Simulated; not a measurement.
# The cost of calculations on SrY3

The system is a crystal of composition SrY3. A run at the r²SCAN level (4 atoms, 10×10×4 k mesh) needed 37 s, on 1 thread of an Arm Neoverse V1. Every run below took under five minutes.

Starting cell: 8 atoms, space group P4/nmm, edges of 5.957, 5.957 and 6.696 Å, angles of 90°, 29.70 Å³ per atom. Relaxation of cell and atoms, run with an electronic-structure code. Settings: plane waves to 420 eV with PAW; a 3×3×3 k mesh; no spin polarisation. PBE took 98 s on 1 thread of an Arm Neoverse V1. Result: relaxed volume 36.31 Å³/atom, no gap.

Another cell: 4 atoms, space group P4/mmm, edges of 3.701, 3.701 and 10.685 Å, angles of 90°, 36.58 Å³ per atom. Single point with forces and stress, computed with an electronic-structure code. Settings: plane waves to 500 eV with PAW; a 10×10×4 k mesh; no spin polarisation. r²SCAN took 37 s on 1 thread of an Arm Neoverse V1. Result: no gap, pressure 0.7 GPa, largest force 0.036 eV/Å.

The r²SCAN run was launched with `dft run input.yaml --threads 1 --pin off --max-ram 2560MiB --backend cpu --events-out ev --progress --plain --runs-dir out`.

Times are wall-clock times, each measured once on a host shared with other jobs, which makes it rough. The times of the program are those of a development build of December 2026. The results hold for the settings shown, and need not be converged.
